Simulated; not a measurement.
# Timings for C3H7O2: HF and r²SCAN

C3H7O2 (SMILES C[CH]OCO) has 12 atoms, and is taken here as neutral and with spin multiplicity 2. A run at the r²SCAN-D4/def2-SVP level (105 basis functions) needed 3.3 s, on 2 threads of an Arm Neoverse V1. Every run below took under ten seconds.

Neighbour distances: C–O 1.38 to 1.39 Å, C–C 1.48 Å, O–H 0.97 Å, C–H 1.08 to 1.10 Å. Single points, computed with an electronic-structure code. Settings: unrestricted. Each one ran with 2 threads of an Arm Neoverse V1.

| Method | Basis | Energy (hartree) | Wall time | Notes |
| --- | --- | --- | --- | --- |
| r²SCAN-D4 | def2-SVP (105 functions) | −268.55596 | 3.3 s | no search from other starts |
| HF | STO-3G (32 functions) | −263.91522 | 0.18 s |  |

No ratio is drawn from the two times, since the runs differ in settings.

The r²SCAN-D4/def2-SVP run was launched with `dft run input.yaml --threads 2 --pin off --max-ram 4350MiB --events-out events.jsonl --progress --plain --runs-dir runs`.

Times are wall-clock times, each measured once on a shared host, where other jobs can slow it. The times of the program are those of a development build of December 2026. Unless noted, its times include a search for a lower state from other starts. Results belong to these settings; their convergence is not shown here.
